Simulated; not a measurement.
La8WAl7O24 at 2 levels of theory: results, times and hardware

The system is a supercell of composition La8WAl7O24 with a charge of +1 per cell. A run at the HSE06 level (40 atoms, 1×1×1 shifted k mesh) needed 54 s, on one NVIDIA H100 GPU and 2 threads of an AMD EPYC 7R13 (Zen 3). Every run below took under a minute.

Cell: 40 atoms, edges of 7.544 Å, angles of 90°, 10.73 Å³ per atom. Single points with forces, populations, fields on a grid and analysis of states, computed with an electronic-structure code. Settings: a 1×1×1 shifted k mesh; no spin polarisation; symmetry off.

Method  Basis        Gap (eV)  Largest force (eV/Å)  Wall time  Hardware
r²SCAN  PAW, 500 eV  0.19      0.351                 32 s       2 threads, AMD EPYC 7R13 (Zen 3)
HSE06   PAW, 420 eV  1.42      0.295                 54 s       1 × NVIDIA H100 + 2 threads, AMD EPYC 7R13 (Zen 3)

No cost ratio is given, since the runs differ in hardware and settings.

The HSE06 run was launched with:
    dft run in.yaml --threads 2 --pin off --max-ram 30400MiB --runs-dir r --events-out ev --progress --plain --backend cuda --devices 0, --max-vram 18GiB

Times are wall-clock times, each measured once on a shared host, where other jobs can slow it. Other jobs may have used the GPU too. The program was a development build of December 2026, and later builds may differ in speed. Gaps lie between the cell's highest filled and lowest empty level on the k mesh. The 1×1×1 mesh is coarse, and a denser one would cost more. Results belong to these settings; their convergence is not shown here.
